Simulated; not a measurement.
# Ta11N20H at 3 levels of theory: results, times and hardware

The system is a supercell of composition Ta11N20H with a charge of −2 per cell. A run at the HSE06 level (32 atoms, 1×1×1 shifted k mesh) needed 51 s, on 8 threads of an Intel Xeon at 2.5 GHz (Skylake/Cascade Lake), building on an earlier run. Every run below took under a minute.

Cell: 32 atoms, edges of 5.462, 10.924 and 10.235 Å, angles of 90°, 90° and 138.4°, 12.67 Å³ per atom. Single points with forces, computed with an electronic-structure code. Settings: a 1×1×1 shifted k mesh; no spin polarisation. Each run used 8 threads of an Intel Xeon at 2.5 GHz (Skylake/Cascade Lake).

| Method | Basis | Gap (eV) | Largest force (eV/Å) | Wall time | Notes |
| --- | --- | --- | --- | --- | --- |
| LDA | PAW (an earlier set), 420 eV | 1.36 | 0.345 | 6.2 s |  |
| r²SCAN | PAW (an earlier set), 500 eV | 1.67 | 0.578 | 15 s |  |
| HSE06 | PAW (an earlier set), 420 eV | 2.41 | 0.639 | 51 s | started from an earlier run; also populations and analysis of states |

No ratio to LDA is drawn for r²SCAN or HSE06, since the runs differ in settings. The gap is 1.05 eV wider with HSE06 than with LDA. At one k point in this cell, the results of HSE06 may be off.

The HSE06 run was launched with `dft run input.yaml --threads 8 --pin off --max-ram 19783MiB --backend cpu --events-out ev --progress --plain --runs-dir out`.

Each time is the wall time of a single run on a shared host, where other jobs can slow it. The times of the program are those of a development build of December 2026. Gaps lie between the cell's highest filled and lowest empty level on the k mesh. The 1×1×1 mesh is coarse, and a denser one would cost more. The results hold for the settings shown, and need not be converged.
